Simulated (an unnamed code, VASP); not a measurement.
# The cost of calculations on FeIn2

The system is a crystal of composition FeIn2. A relaxation of cell and atoms at the r²SCAN level (3 atoms, 6×6×6 k mesh) finished in 1.7 min in the unnamed code, on 1 thread of an AMD EPYC 9R45 (Zen 5).

Starting cell: 3 atoms, space group P6/mmm, edges of 3.697, 3.697 and 3.926 Å, angles of 90°, 90° and 120°, 15.50 Å³ per atom. Relaxation of cell and atoms, run with the unnamed code. Further output: populations. Settings: plane waves to 500 eV with PAW; a 6×6×6 k mesh; spin-polarised. r²SCAN took 1.7 min on 1 thread of an AMD EPYC 9R45 (Zen 5). Result: relaxed volume 20.19 Å³/atom, no gap, net moment 2.71 μB.

Another cell: 3 atoms, space group P6/mmm, edges of 4.843, 4.843 and 2.811 Å, angles of 90°, 90° and 120°, 19.03 Å³ per atom. Single point with forces, stress and populations, run with VASP 6.6.1. Settings: plane waves to 600 eV with PAW (Fe, In_d); a 6×6×6 k mesh; spin-polarised; PBEsol. Result: no gap, pressure 0.2 GPa, net moment 2.23 μB.

The r²SCAN run was launched with `dft run input.yaml --threads 1 --pin off --max-ram 2560MiB --backend cpu --events-out ev --progress --plain --runs-dir out`.

Each time is the wall time of a single run on a host shared with other jobs, which makes it rough. The unnamed code was a development build of December 2026, and later builds may differ in speed. With spin, its times can include a search for a lower state. Some runs may not have reached the lowest state. Results belong to these settings; their convergence is not shown here.
